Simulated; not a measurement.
# What HF and r²SCAN cost for Si3NH6F

Si3NH6F (SMILES F[SiH2]N=[SiH][SiH3]) has 11 atoms, and is taken here as neutral and with spin multiplicity 1. A run at the r²SCAN-D4/def2-SVP level (112 basis functions) took 1.4 s, on 2 threads of an Intel Xeon Gold 6455B (Sapphire Rapids). Every run below took under ten seconds.

Neighbour distances: Si–Si 2.30 Å, Si–F 1.62 Å, Si–N 1.62 to 1.71 Å, Si–H 1.46 to 1.48 Å. Single points, computed with an electronic-structure code. Hardware for each run: 2 threads of an Intel Xeon Gold 6455B (Sapphire Rapids).
- r²SCAN-D4 (def2-SVP, 112 functions; no search from other starts): 1.4 s; energy −1026.17465 hartree, HOMO–LUMO gap 2.94 eV
- HF (STO-3G, 43 functions): 0.22 s; energy −1012.04801 hartree

No cost ratio is given, since the runs differ in settings.

The r²SCAN-D4/def2-SVP run was launched with `dft run input.yaml --threads 2 --pin off --max-ram 4350MiB --events-out events.jsonl --progress --plain --runs-dir runs`.

Each time is the wall time of a single run on a host shared with other jobs, which makes it rough. The times of the program are those of a development build of December 2026. Unless noted, its times include a search for a lower state from other starts. Results belong to these settings; their convergence is not shown here.
